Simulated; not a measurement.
# Timings for BaRhIn: PBE, r²SCAN and more

The system is a crystal of composition BaRhIn. A run at the r²SCAN level (3 atoms, 12×12×10 k mesh) finished in 82 s, on 1 thread of an AMD EPYC 9R45 (Zen 5). Every run below took under five minutes.

Cell: 3 atoms, space group P-6m2, edges of 4.609, 4.609 and 4.902 Å, angles of 90°, 90° and 120°, 30.06 Å³ per atom. Single points with forces, stress, bands on a path, DOS, Bader charges and populations, computed with an electronic-structure code. Settings: a 12×12×10 k mesh; no spin polarisation. Each one ran with 1 thread of an AMD EPYC 9R45 (Zen 5).

| Method | Basis | Gap (eV) | Pressure (GPa) | Wall time | Notes |
| --- | --- | --- | --- | --- | --- |
| PBE | PAW, 420 eV | none | 0.0 | 67 s |  |
| PBEsol | PAW, 420 eV | none | −2.8 | 60 s | also fields on a grid |
| r²SCAN | PAW, 500 eV | none | −1.1 | 82 s | also fields on a grid |

No ratio to PBE is drawn for r²SCAN, since the runs differ in settings.

The r²SCAN run was launched with `dft run input.yaml --threads 1 --pin off --max-ram 2560MiB --backend cpu --events-out ev --progress --plain --runs-dir out`.

Each time is the wall time of a single run on a shared host, where other jobs can slow it. The program was a development build of December 2026, and later builds may differ in speed. The results hold for the settings shown, and need not be converged.
